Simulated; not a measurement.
# C27H18N2S6 at 2 levels of theory: results, times and hardware

C27H18N2S6 (SMILES CN(C)c1ccc(-c2ccc(-c3ccc(-c4ccc(-c5ccc(-c6ccc(C#N)s6)s5)s4)s3)s2)s1) has 53 atoms, and is taken here as neutral and with spin multiplicity 3, which need not be its ground state. A run at the PBE0-D4/def2-SVP level (604 basis functions) took 12 s, on one NVIDIA H100 GPU and 2 threads of an AMD EPYC 7R13 (Zen 3). Every run below took under a minute.

Neighbour distances: C–S 1.75 to 1.77 Å, C–N 1.18 to 1.45 Å, C–C 1.39 to 1.44 Å, C–H 1.10 to 1.12 Å. Single points, run with an electronic-structure code. Settings: def2-SVP (604 functions); unrestricted; no search from other starts; density fitting. Each run used one NVIDIA H100 GPU and 2 threads of an AMD EPYC 7R13 (Zen 3).
- PBE-D4 (started from an earlier run): 6.0 s; energy −3534.38060 hartree
- PBE0-D4: 12 s; energy −3534.61297 hartree

No ratio is drawn from the two times, since the runs differ in settings.

The PBE0-D4 run was launched with `dft run in.yaml --threads 2 --pin off --events-out ev --progress --plain --max-ram 31744MiB --backend cuda --devices 0, --max-vram 18GiB`.

Times are wall-clock times, each measured once on a host shared with other jobs, which makes it rough. Other jobs may have used the GPU too. The program was a development build of December 2026, and later builds may differ in speed. Results belong to these settings; their convergence is not shown here.
